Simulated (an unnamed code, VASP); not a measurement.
# The cost of calculations on Y5

The system is a slab of composition Y5. A relaxation of the atoms at the r²SCAN level (5 atoms, 12×12×1 k mesh) finished in 4.3 min in the unnamed code, on 1 thread of an Arm Neoverse N1.

Starting cell: 5 atoms, edges of 3.683, 3.683 and 26.394 Å, angles of 90°, 90° and 120°. Relaxation of the atoms, run with the unnamed code. Further output: fields on a grid. Settings: plane waves to 500 eV with PAW; a 12×12×1 k mesh; no spin polarisation. r²SCAN took 4.3 min on 1 thread of an Arm Neoverse N1. Result: no gap.

Another structure of this composition, at the start: 5 atoms, edges of 3.598, 3.598 and 26.170 Å, angles of 90°, 90° and 120°. Relaxation of the atoms, computed with VASP 6.6.1. Settings: plane waves to 450 eV with PAW (Y_sv); a 12×12×1 k mesh; no spin polarisation; PBEsol. Result: no gap.

The r²SCAN run was launched with `dft run input.yaml --threads 1 --pin off --max-ram 2560MiB --backend cpu --events-out ev --progress --plain --runs-dir out`.

Each time is the wall time of a single run on a host shared with other jobs, which makes it rough. The unnamed code was a development build of December 2026, and later builds may differ in speed. Results belong to these settings; their convergence is not shown here.
